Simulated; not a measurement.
# Mg3Al3: results and run times by method

Mg3Al3 has 6 atoms, and is taken here with a charge of +1 and with spin multiplicity 1. A run at the CCSD(T)/def2-TZVPP level (222 basis functions) needed 3.7 min, on 4 threads of an Intel Xeon at 2.5 GHz, building on an earlier run.

Neighbour distances: Al–Al 2.57 to 2.96 Å, Mg–Al 2.71 to 2.88 Å. Single points, run with an electronic-structure code. Settings: no search from other starts. Hardware for each run: 4 threads of an Intel Xeon at 2.5 GHz.

| Method | Basis | Energy (hartree) | Correlation energy (hartree) | HOMO–LUMO gap (eV) | Wall time | Notes |
| --- | --- | --- | --- | --- | --- | --- |
| PBE-D4 | def2-TZVP (207 functions) | −1326.58083 | – | 0.85 | 6.5 s | started from an earlier run; also forces |
| r²SCAN-D4 | def2-TZVP (207 functions) | −1327.16116 | – | 1.04 | 11 s | started from an earlier run |
| HF | STO-3G (54 functions) | −1307.93212 | – | 6.05 | 0.86 s |  |
| B3LYP-D4 | def2-TZVP (207 functions) | −1327.44199 | – | 1.78 | 9.5 s | started from an earlier run |
| HSE06-D4 | def2-TZVP (207 functions) | −1326.65224 | – | 1.37 | 8.5 s | started from an earlier run |
| PBE0-D4 | def2-TZVP (207 functions) | −1326.68339 | – | 2.06 | 9.5 s | started from an earlier run |
| MP2 | def2-TZVP (207 functions) | −1325.16537 | −0.82596 | – | 12 s | 18 frozen orbitals; started from an earlier run |
| CCSD(T) | def2-TZVPP (222 functions) | −1325.23195 | −0.89246 | – | 3.7 min | 18 frozen orbitals; started from an earlier run |

No ratio to PBE-D4/def2-TZVP is drawn for the higher levels, since the runs differ in settings.

The CCSD(T)/def2-TZVPP run was launched with `dft run in.yaml --threads 4 --pin off --events-out ev --progress --plain --max-ram 4787MiB`.

Each time is the wall time of a single run on a shared host, where other jobs can slow it. The program was a development build of December 2026, and later builds may differ in speed. The results hold for the settings shown, and need not be converged.
